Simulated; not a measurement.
# Timings for C2H6F2Ge: r²SCAN, CCSD(T) and more

C2H6F2Ge (SMILES C[CH2][GeH]([F])[F]) has 11 atoms, and is taken here as neutral and with spin multiplicity 1. A run at the CCSD(T)/def2-SVP level (118 basis functions) finished in 22 s, on 2 threads of an Arm Neoverse V2.

Neighbour distances include: Ge–F 1.75 to 1.76 Å, Ge–C 1.95 Å, C–C 1.53 Å, Ge–H 1.55 Å. Single points, computed with an electronic-structure code. Hardware for each run: 2 threads of an Arm Neoverse V2.

| Method | Basis | Energy (hartree) | Correlation energy (hartree) | HOMO–LUMO gap (eV) | Dipole (D) | Wall time | Notes |
| --- | --- | --- | --- | --- | --- | --- | --- |
| PBE0 | def2-SVPD (172 functions) | −2355.59139 | – | 9.08 | 3.58 | 6.6 s | also forces |
| MP2 | def2-TZVPP (256 functions) | −2354.79206 | −1.10901 | – | – | 6.9 s | 13 frozen orbitals |
| CCSD(T) | def2-SVP (118 functions) | −2354.01537 | −0.94309 | – | – | 22 s | 13 frozen orbitals |

No ratio to PBE0/def2-SVPD is drawn for MP2/def2-TZVPP or CCSD(T)/def2-SVP, since the runs differ in settings.

Another geometry was used too. Neighbour distances include: Ge–F 1.75 Å, Ge–C 1.99 Å, C–C 1.52 Å, Ge–H 1.51 Å. Single point, computed with an electronic-structure code. Settings: def2-SVP (118 functions); no search from other starts. r²SCAN-D4 took 1.9 s on 2 threads of an Arm Neoverse V2. Result: energy −2355.97287 hartree.

The CCSD(T)/def2-SVP run was launched with `dft run input.yaml --threads 2 --pin off --max-ram 4350MiB --events-out events.jsonl --progress --plain --runs-dir runs`.

Times are wall-clock times, each measured once on a host shared with other jobs, which makes it rough. The times of the program are those of a development build of December 2026. Unless noted, its times include a search for a lower state from other starts. The results hold for the settings shown, and need not be converged.
